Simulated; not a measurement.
# What PBE and CCSD(T) cost for C2W2

C2W2 has 4 atoms, and is taken here as neutral and with spin multiplicity 1. A run at the CCSD(T)/def2-TZVPP level (174 basis functions) finished in 1.8 min, on 4 threads of an Arm Neoverse V1, building on an earlier run.

Neighbour distances: W–W 2.24 Å, W–C 1.89 to 2.01 Å, C–C 1.37 Å. Single points, computed with an electronic-structure code. Settings: no search from other starts; core potential; started from an earlier run. Hardware for each run: 4 threads of an Arm Neoverse V1.
- PBE-D4 (def2-TZVP, 142 functions; also forces): 2.2 s; energy −210.20561 hartree, HOMO–LUMO gap 0.13 eV, dipole 5.11 D
- r²SCAN-D4 (def2-TZVP, 142 functions): 3.4 s; energy −210.21045 hartree, HOMO–LUMO gap 0.50 eV
- HSE06-D4 (def2-TZVP, 142 functions): 2.1 s; energy −210.06127 hartree, HOMO–LUMO gap 1.10 eV
- LC-ωPBE (def2-TZVP, 142 functions): 4.9 s; energy −210.05936 hartree, HOMO–LUMO gap 6.25 eV
- PBE0-D4 (def2-TZVP, 142 functions): 3.6 s; energy −210.06410 hartree, HOMO–LUMO gap 1.85 eV
- CCSD(T) (def2-TZVPP, 174 functions; 2 frozen orbitals): 1.8 min; energy −209.52113 hartree, correlation energy −1.31058 hartree

No ratio to PBE-D4/def2-TZVP is drawn for the higher levels, since the runs differ in settings. The T1 diagnostic reaches 0.078, so coupled cluster is less dependable here than usual.

The CCSD(T)/def2-TZVPP run was launched with `dft run in.yaml --threads 4 --pin off --events-out ev --progress --plain --max-ram 3916MiB`.

Times are wall-clock times, each measured once on a shared host, where other jobs can slow it. The program was a development build of December 2026, and later builds may differ in speed. The results hold for the settings shown, and need not be converged.
